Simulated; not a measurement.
# What r²SCAN and CCSD(T) cost for CH9FOSi3

CH9FOSi3 (SMILES C[SiH2][SiH2]O[SiH2]F) has 15 atoms, and is taken here as neutral and with spin multiplicity 1. A run at the CCSD(T)/def2-SVP level (141 basis functions) finished in 20 s, on 4 threads of an Arm Neoverse V1. Every run below took under a minute.

Neighbour distances include: Si–Si 2.35 Å, Si–F 1.63 Å, Si–O 1.63 to 1.68 Å, Si–C 1.88 Å. Single points, computed with an electronic-structure code. Each run used 4 threads of an Arm Neoverse V1.

| Method | Basis | Energy (hartree) | Correlation energy (hartree) | Wall time | Notes |
| --- | --- | --- | --- | --- | --- |
| MP2 | def2-TZVPP (345 functions) | −1085.54378 | −1.03260 | 12 s | 18 frozen orbitals |
| CCSD(T) | def2-SVP (141 functions) | −1084.82080 | −0.89948 | 20 s | 18 frozen orbitals |

No cost ratio is given, since the runs differ in settings.

Another geometry was used too. Neighbour distances include: Si–Si 2.31 Å, Si–F 1.61 Å, Si–O 1.60 to 1.64 Å, Si–C 1.90 Å. Single point, computed with an electronic-structure code. Settings: def2-SVP (141 functions); no search from other starts. r²SCAN-D4 took 2.5 s on 4 threads of an Arm Neoverse V1. Result: energy −1086.57460 hartree.

The CCSD(T)/def2-SVP run was launched with `dft run input.yaml --threads 4 --pin off --max-ram 7830MiB --events-out events.jsonl --progress --plain --runs-dir runs`.

Each time is the wall time of a single run on a host shared with other jobs, which makes it rough. The times of the program are those of a development build of December 2026. Unless noted, its times include a search for a lower state from other starts. The results hold for the settings shown, and need not be converged.
